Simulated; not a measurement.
# CdS5 at 2 levels of theory: results, times and hardware

The system is a crystal of composition CdS5. A run at the r²SCAN level (6 atoms, 6×6×4 k mesh) needed 18 s, on 1 thread of an Intel Xeon 6975P-C (Granite Rapids). Every run below took under five minutes.

Cell: 6 atoms, space group C2, edges of 4.462, 4.462 and 9.236 Å, angles of 100.9°, 100.9° and 96.1°, 29.23 Å³ per atom. Single points with forces and stress, computed with an electronic-structure code. Settings: a 6×6×4 k mesh; no spin polarisation. Each one ran with 1 thread of an Intel Xeon 6975P-C (Granite Rapids).

| Method | Basis | Gap (eV) | Pressure (GPa) | Largest force (eV/Å) | Wall time | Notes |
| --- | --- | --- | --- | --- | --- | --- |
| PBE | PAW, 420 eV | 1.39 | 0.0 | 0.002 | 1.7 min | also bands on a path, DOS, Bader charges, populations and fields on a grid |
| r²SCAN | PAW, 500 eV | 1.73 | −1.3 | 0.223 | 18 s |  |

No ratio is drawn from the two times, since the runs differ in settings.

The r²SCAN run was launched with `dft run input.yaml --threads 1 --pin off --max-ram 2560MiB --backend cpu --events-out ev --progress --plain --runs-dir out`.

Times are wall-clock times, each measured once on a shared host, where other jobs can slow it. The times of the program are those of a development build of December 2026. Gaps are read on the k mesh, which can miss the band edges. The results hold for the settings shown, and need not be converged.
